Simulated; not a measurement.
# MgSi2H4ClF: results and run times by method

MgSi2H4ClF (SMILES [F][MgH-][SiH+][SiH2]Cl) has 9 atoms, and is taken here as neutral and with spin multiplicity 1. A run at the r²SCAN-D4/def2-SVP level (106 basis functions) needed 1.6 s, on 2 threads of an Intel Xeon at 2.7 GHz.

Neighbour distances include: Si–Cl 2.07 Å, Si–Si 2.33 Å, Mg–Si 2.57 Å, Mg–F 1.78 Å. Single points, computed with an electronic-structure code. Each run used 2 threads of an Intel Xeon at 2.7 GHz.

| Method | Basis | Energy (hartree) | Wall time | Notes |
| --- | --- | --- | --- | --- |
| r²SCAN-D4 | def2-SVP (106 functions) | −1340.92235 | 1.6 s | no search from other starts |
| HF | STO-3G (45 functions) | −1323.28525 | 0.34 s |  |

No ratio is drawn from the two times, since the runs differ in settings.

The r²SCAN-D4/def2-SVP run was launched with `dft run input.yaml --threads 2 --pin off --max-ram 4350MiB --events-out events.jsonl --progress --plain --runs-dir runs`.

Each time is the wall time of a single run on a shared host, where other jobs can slow it. The times of the program are those of a development build of December 2026. Unless noted, its times include a search for a lower state from other starts. The results hold for the settings shown, and need not be converged.
